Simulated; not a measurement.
# What r²SCAN and PBE0 cost for C6H9ClF

C6H9ClF (SMILES C[C+]1CC(F)C(Cl)C1) has 17 atoms, and is taken here with a charge of +1 and with spin multiplicity 3, which need not be its ground state. A run at the PBE0/def2-SVPD level (242 basis functions) finished in 55 s, on 4 threads of an Arm Neoverse V1.

Neighbour distances: C–Cl 1.80 Å, C–F 1.38 Å, C–C 1.45 to 1.54 Å, C–H 1.10 to 1.12 Å. Single point, run with an electronic-structure code. Settings: def2-SVPD (242 functions); unrestricted. PBE0 took 55 s on 4 threads of an Arm Neoverse V1. Result: energy −792.76674 hartree.

Another geometry was used too. Neighbour distances: C–Cl 1.79 Å, C–F 1.37 Å, C–C 1.44 to 1.54 Å, C–H 1.09 to 1.10 Å. Single point, run with an electronic-structure code. Settings: def2-SVP (161 functions); unrestricted; no search from other starts. r²SCAN-D4 took 8.4 s on 4 threads of an Arm Neoverse V1. Result: energy −793.06941 hartree.

The PBE0/def2-SVPD run was launched with `dft run input.yaml --threads 4 --pin off --max-ram 7830MiB --events-out events.jsonl --progress --plain --runs-dir runs`.

Times are wall-clock times, each measured once on a shared host, where other jobs can slow it. The program was a development build of December 2026, and later builds may differ in speed. Unless noted, its times include a search for a lower state from other starts. The results hold for the settings shown, and need not be converged.
